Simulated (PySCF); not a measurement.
# Timings for C3H2NO3S: KT2, PBE0 and more

C3H2NO3S (SMILES N#CC=CS(=O)(=O)[O-]) has 10 atoms, and is taken here with a charge of −1 and with spin multiplicity 1. An NMR calculation at the PBE0/pcSseg-1 level (153 basis functions) needed 20 s in PySCF, on 1 thread of an Arm Neoverse V1. Every run below took under a minute.

Neighbour distances include: S–O 1.46 Å, C–S 1.81 Å, C–N 1.15 Å, C–C 1.32 to 1.42 Å. NMR calculations with field gradients, computed with PySCF 2.14.0 (with in-house routines). Settings: density fitting.
- KT2 (pcSseg-1, 153 functions; also a triplet excitation): 33 s on 1 thread of an Arm Neoverse V2; mean C shielding 63.6 ppm, mean H shielding 25.83 ppm, HOMO–LUMO gap 2.90 eV
- CAM-B3LYP (pcseg-1, 126 functions): 16 s on 1 thread of an Arm Neoverse V2; mean C shielding 65.1 ppm, mean H shielding 26.06 ppm, HOMO–LUMO gap 7.67 eV
- PBE0 (pcSseg-1, 153 functions; also fields on a grid): 20 s on 1 thread of an Arm Neoverse V1; mean C shielding 54.3 ppm, mean H shielding 25.62 ppm, HOMO–LUMO gap 5.15 eV

No ratio to KT2/pcSseg-1 is drawn for CAM-B3LYP/pcseg-1 or PBE0/pcSseg-1, since the runs differ in hardware or settings.

Times are wall-clock times, each measured once on a shared host, where other jobs can slow it. Results belong to these settings; their convergence is not shown here.
